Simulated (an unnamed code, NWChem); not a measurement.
# What BLYP and CCSD(T) cost for CH4FGeS

CH4FGeS (SMILES [CH3][Ge]([F])[SH]) has 8 atoms, and is taken here as neutral and with spin multiplicity 2. A run at the CCSD(T)/def2-TZVPP level (208 basis functions) took 3.3 min in the unnamed code, on 4 threads of an Intel Xeon Platinum 8488C (Sapphire Rapids).

Neighbour distances include: Ge–S 2.23 Å, Ge–F 1.76 Å, Ge–C 1.96 Å, S–H 1.34 Å. Single points, computed with the unnamed code. Settings: unrestricted. Hardware for each run: 4 threads of an Intel Xeon Platinum 8488C (Sapphire Rapids).

| Method | Basis | Energy (hartree) | Correlation energy (hartree) | Dipole (D) | Wall time | Notes |
| --- | --- | --- | --- | --- | --- | --- |
| BLYP-D4 | def2-TZVPP (208 functions) | −2615.70685 | – | – | 1.9 s |  |
| revPBE-D4 | def2-TZVPP (208 functions) | −2615.40829 | – | – | 2.2 s |  |
| B97M-V | def2-TZVPP (208 functions) | −2615.14195 | – | – | 6.0 s |  |
| r²SCAN-D4 | def2-TZVPP (208 functions) | −2615.57105 | – | 1.73 | 3.8 s | also forces |
| HSE06-D4 | def2-TZVPP (208 functions) | −2615.11463 | – | – | 3.5 s |  |
| PBE0-D4 | def2-TZVPP (208 functions) | −2615.12805 | – | – | 3.1 s |  |
| r²SCAN0-D4 | def2-TZVPP (208 functions) | −2615.52932 | – | – | 4.8 s |  |
| PBE-QIDH | def2-TZVPP (208 functions) | −2614.69103 | – | – | 4.3 s | 16 frozen orbitals |
| MP2 | def2-QZVPP (393 functions) | −2613.86869 | −1.15012 | – | 26 s | 16 frozen orbitals |
| RPA@PBE | def2-TZVPP (208 functions) | −2613.92995 | −1.34200 | – | 3.9 s | 16 frozen orbitals |
| CCSD(T) | def2-TZVPP (208 functions) | −2613.55775 | −0.89925 | – | 3.3 min | 16 frozen orbitals |

No ratio to BLYP-D4/def2-TZVPP is drawn for the higher levels, because of different settings or searches for a lower state.

Neighbour distances include: Ge–S 2.23 Å, Ge–F 1.76 Å, Ge–C 1.96 Å, S–H 1.34 Å. Single points, computed with NWChem 7.3.0. Settings: unrestricted.

| Method | Basis | Energy (hartree) | Dipole (D) | Notes |
| --- | --- | --- | --- | --- |
| HF | def2-SVP (98 functions) | −2612.07774 | 2.10 | also forces |
| PBE0 | def2-SVP (98 functions) | −2614.54785 | 1.65 | also forces |
| B2PLYP | cc-pVDZ (93 functions) | −2614.88583 | – | 16 frozen orbitals |

No ratio to HF/def2-SVP is drawn for PBE0/def2-SVP or B2PLYP/cc-pVDZ, since the runs differ in hardware or settings.

The CCSD(T)/def2-TZVPP run was launched with `dft run in.yaml --threads 4 --pin off --events-out ev --progress --plain --max-ram 10444MiB`.

Times are wall-clock times, each measured once on a host shared with other jobs, which makes it rough. The unnamed code was a development build of December 2026, and later builds may differ in speed. Unless noted, its times include a search for a lower state from other starts. Results belong to these settings; their convergence is not shown here.
